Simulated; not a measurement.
# Timings for Ca32O31: PBE, HSE06 and more

The system is a supercell of composition Ca32O31. A run at the HSE06 level (63 atoms, 1×1×1 shifted k mesh) needed 11 min, on 7 threads of an Arm Neoverse V2.

Cell: 63 atoms, edges of 9.535 Å, angles of 90°, 13.76 Å³ per atom. Single points with forces, populations and analysis of states, run with an electronic-structure code. Settings: a 1×1×1 shifted k mesh; no spin polarisation; symmetry off.

| Method | Basis | Gap (eV) | Largest force (eV/Å) | Wall time | Hardware |
| --- | --- | --- | --- | --- | --- |
| LDA | PAW, 420 eV | 0.87 | 0.121 | 6.9 s | 1 × NVIDIA H100 + 2 threads, AMD EPYC 7R13 (Zen 3) |
| PBE | PAW, 420 eV | 1.10 | 0.113 | 4.0 s | 1 × NVIDIA H100 + 2 threads, AMD EPYC 7R13 (Zen 3) |
| r²SCAN | PAW, 500 eV | 1.37 | 0.062 | 7.4 s | 1 × NVIDIA H100 + 2 threads, AMD EPYC 7R13 (Zen 3) |
| HSE06 | PAW, 420 eV | 2.12 | 0.046 | 11 min | 7 threads, Arm Neoverse V2 |
| PBE0 | PAW, 420 eV | 2.87 | 0.047 | 31 s | 1 × NVIDIA H100 + 2 threads, AMD EPYC 7R13 (Zen 3) |

No ratio to PBE is drawn for r²SCAN, HSE06 or PBE0, because of different hardware or settings or a GPU on a shared host. From PBE to HSE06 the gap goes from 1.10 to 2.12 eV.

The HSE06 run was launched with `dft run in.yaml --threads 7 --pin off --max-ram 13300MiB --runs-dir r --events-out ev --progress --plain`.

Times are wall-clock times, each measured once on a host shared with other jobs, which makes it rough. Other jobs may have used the GPU too. The times of the program are those of a development build of December 2026. Gaps lie between the cell's highest filled and lowest empty level on the k mesh. Results belong to these settings; their convergence is not shown here.
